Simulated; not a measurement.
# The cost of calculations on RbRu2P2

The system is a crystal of composition RbRu2P2. A relaxation of cell and atoms at the r²SCAN level (5 atoms, 14×14×14 k mesh) finished in 11 min, on 1 thread of an Arm Neoverse V1.

Starting cell: 5 atoms, space group I4/mmm, edges of 7.222 Å, angles of 147.3°, 147.3° and 46.9°, 21.85 Å³ per atom. Relaxations of cell and atoms, run with an electronic-structure code. Settings: a 14×14×14 k mesh; no spin polarisation. Each run used 1 thread of an Arm Neoverse V1.
- PBE (plane waves to 420 eV with PAW): 3.5 min; relaxed volume 21.92 Å³/atom, no gap
- r²SCAN (plane waves to 500 eV with PAW): 11 min; relaxed volume 21.46 Å³/atom, no gap

No ratio is drawn from the two times, since the runs differ in settings.

The r²SCAN run was launched with `dft run input.yaml --threads 1 --pin off --max-ram 2560MiB --backend cpu --events-out ev --progress --plain --runs-dir out`.

Each time is the wall time of a single run on a shared host, where other jobs can slow it. The times of the program are those of a development build of December 2026. The results hold for the settings shown, and need not be converged.
